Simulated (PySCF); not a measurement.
# How long does PBE0 take for C8H12?

C8H12 (SMILES CC1CC1C1C=CC1) has 20 atoms, and is taken here as neutral and with spin multiplicity 1. An NMR calculation at the PBE0/6-31++G** level (216 basis functions) finished in 60 s in PySCF, on 1 thread of an Arm Neoverse V1. Every run below took under five minutes.

Neighbour distances: C–C 1.33 to 1.56 Å, C–H 1.07 to 1.09 Å. NMR calculations with field gradients, run with PySCF 2.14.0 (with in-house routines). Settings: density fitting. Hardware for each run: 1 thread of an Arm Neoverse V1.

| Method | Basis | Mean C shielding (ppm) | Mean H shielding (ppm) | HOMO–LUMO gap (eV) | Wall time | Notes |
| --- | --- | --- | --- | --- | --- | --- |
| CAM-B3LYP | pcSseg-1 (196 functions) | 128.8 | 29.61 | 10.11 | 60 s | continuum solvent, tetrahydrofuran |
| PBE0 | 6-31++G** (216 functions) | 145.5 | 29.62 | 7.05 | 60 s |  |

No cost ratio is given, since the runs differ in settings.

Each time is the wall time of a single run on a shared host, where other jobs can slow it. The results hold for the settings shown, and need not be converged.
